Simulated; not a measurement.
# CHAlClSi at 3 levels of theory: results, times and hardware

CHAlClSi has 5 atoms, and is taken here as neutral and with spin multiplicity 2. A run at the CCSD(T)/def2-SVP level (73 basis functions) took 16 s, on 1 thread of an Arm Neoverse N1. Every run below took under a minute.

Neighbour distances include: Si–Cl 2.65 Å, Al–Cl 2.24 Å, Al–Si 2.86 Å, Si–C 1.74 Å. Single points, computed with an electronic-structure code. Settings: unrestricted. Hardware for each run: 1 thread of an Arm Neoverse N1.

| Method | Basis | Energy (hartree) | Correlation energy (hartree) | Dipole (D) | Wall time | Notes |
| --- | --- | --- | --- | --- | --- | --- |
| PBE0 | def2-TZVPD (178 functions) | −1030.41612 | – | 1.25 | 29 s | also forces |
| MP2 | def2-TZVPP (171 functions) | −1029.32357 | −0.49921 | – | 44 s | 16 frozen orbitals |
| CCSD(T) | def2-SVP (73 functions) | −1028.87344 | −0.43547 | – | 16 s | 16 frozen orbitals |

No ratio to PBE0/def2-TZVPD is drawn for MP2/def2-TZVPP or CCSD(T)/def2-SVP, since the runs differ in settings.

The CCSD(T)/def2-SVP run was launched with `dft run input.yaml --threads 1 --pin off --max-ram 2610MiB --events-out events.jsonl --progress --plain --runs-dir runs`.

Each time is the wall time of a single run on a shared host, where other jobs can slow it. The program was a development build of December 2026, and later builds may differ in speed. Unless noted, its times include a search for a lower state from other starts. The results hold for the settings shown, and need not be converged.
